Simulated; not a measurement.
# The cost of calculations on BaBe2Sb2

The system is a crystal of composition BaBe2Sb2. A run at the HSE06 level (5 atoms, 6×6×2 k mesh) needed 39 s, on 4 threads of an Arm Neoverse V1. Every run below took under a minute.

Cell: 5 atoms, space group P-3m1, edges of 4.311, 4.311 and 7.921 Å, angles of 90°, 90° and 120°, 25.50 Å³ per atom. Single points with forces and stress, computed with an electronic-structure code. Settings: no spin polarisation.

| Method | Basis | k mesh | Gap (eV) | Pressure (GPa) | Largest force (eV/Å) | Wall time | Hardware | Notes |
| --- | --- | --- | --- | --- | --- | --- | --- | --- |
| PBE | PAW, 420 eV | 12×12×4 | 0.04 | 0.0 | 0.046 | 9.3 s | 2 threads, Arm Neoverse V2 | also bands on a path |
| r²SCAN | PAW, 500 eV | 6×6×2 | 0.25 | 0.0 | 0.009 | 3.8 s | 4 threads, Arm Neoverse V1 | also fields on a grid |
| HSE06 | PAW, 420 eV | 6×6×2 | 0.47 | −0.6 | 0.041 | 39 s | 4 threads, Arm Neoverse V1 |  |

No ratio to PBE is drawn for r²SCAN or HSE06, since the runs differ in hardware and settings.

The HSE06 run was launched with `dft run input.yaml --threads 4 --pin off --max-ram 4608MiB --backend cpu --events-out ev --progress --plain --runs-dir out`.

Each time is the wall time of a single run on a host shared with other jobs, which makes it rough. The program was a development build of December 2026, and later builds may differ in speed. Gaps are read on the k mesh, which can miss the band edges. Results belong to these settings; their convergence is not shown here.
